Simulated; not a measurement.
# K8Ta7AgO24 at 2 levels of theory: results, times and hardware

The system is a supercell of composition K8Ta7AgO24 with a charge of −2 per cell. A run at the HSE06 level (40 atoms, 1×1×1 shifted k mesh) finished in 24 s, on one NVIDIA H100 GPU and 2 threads of an AMD EPYC 7R13 (Zen 3). Every run below took under a minute.

Cell: 40 atoms, edges of 7.971 Å, angles of 90°, 12.66 Å³ per atom. Single point with forces, populations and analysis of states, computed with an electronic-structure code. Settings: plane waves to 420 eV with PAW; a 1×1×1 shifted k mesh; no spin polarisation; symmetry off. HSE06 took 24 s on one NVIDIA H100 GPU and 2 threads of an AMD EPYC 7R13 (Zen 3). Result: gap 1.31 eV, largest force 0.171 eV/Å.

Starting cell: 40 atoms, edges of 7.971 Å, angles of 90°, 12.66 Å³ per atom. Its atoms' positions may differ from those above. Relaxation of the atoms, run with an electronic-structure code. Further output: populations. Settings: plane waves to 420 eV with PAW; a 1×1×1 shifted k mesh; spin-polarised; symmetry off. PBEsol took 30 s on 7 threads of an Arm Neoverse V2. Result: gap 0.78 eV, net moment 2.00 μB.

The HSE06 run was launched with `dft run in.yaml --threads 2 --pin off --max-ram 20900MiB --runs-dir r --events-out ev --progress --plain --backend cuda --devices 0, --max-vram 18GiB`.

Each time is the wall time of a single run on a host shared with other jobs, which makes it rough. Other jobs may have used the GPU too. The times of the program are those of a development build of December 2026. With spin, its times can include a search for a lower state. Gaps lie between the cell's highest filled and lowest empty level on the k mesh. The 1×1×1 mesh is coarse, and a denser one would cost more. The results hold for the settings shown, and need not be converged.
